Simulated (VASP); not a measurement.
# LiF at 3 levels of theory: results, times and hardware

The system is a periodic cell of composition LiF. A run at the HSE06 level (64 atoms, 1×1×1 k mesh) took 4.6 min in VASP, on one NVIDIA H100 GPU and 1 MPI rank on an AMD EPYC 7R13 (Zen 3). Every run below took under ten minutes.

Cell: 64 atoms, space group Fm-3m, edges of 8.015 Å, angles of 90°, 8.05 Å³ per atom. Single points, run with VASP 6.6.1. Settings: plane waves to 520 eV with PAW (F, Li_sv); a 1×1×1 k mesh; no spin polarisation.

| Method | Gap (eV) | Wall time | Hardware | Notes |
| --- | --- | --- | --- | --- |
| PBEsol | 9.05 | 78 s | 1 MPI rank, Intel Xeon 6975P-C (Granite Rapids) |  |
| r²SCAN | 10.40 | 8.4 min | 1 MPI rank, Intel Xeon Platinum 8488C (Sapphire Rapids) | also fields on a grid |
| HSE06 | 11.55 | 4.6 min | 1 × NVIDIA H100 + 1 MPI rank, AMD EPYC 7R13 (Zen 3) | PRECFOCK = Fast; also fields on a grid |

No ratio to PBEsol is drawn for r²SCAN or HSE06, since the runs differ in hardware and settings. The gap is 2.50 eV wider with HSE06 than with PBEsol. The times of r²SCAN and HSE06 include a first step with PBE, which took 1.7 min and 25 s.

Each step of the HSE06 run was launched with `mpirun -np 1 vasp_gam > vasp.out`.

Times are wall-clock times, each measured once on a shared host, where other jobs can slow it. Other jobs may have used the GPU too. Gaps are read on the k mesh, which can miss the band edges. The 1×1×1 mesh is coarse, and a denser one would cost more. Results belong to these settings; their convergence is not shown here.
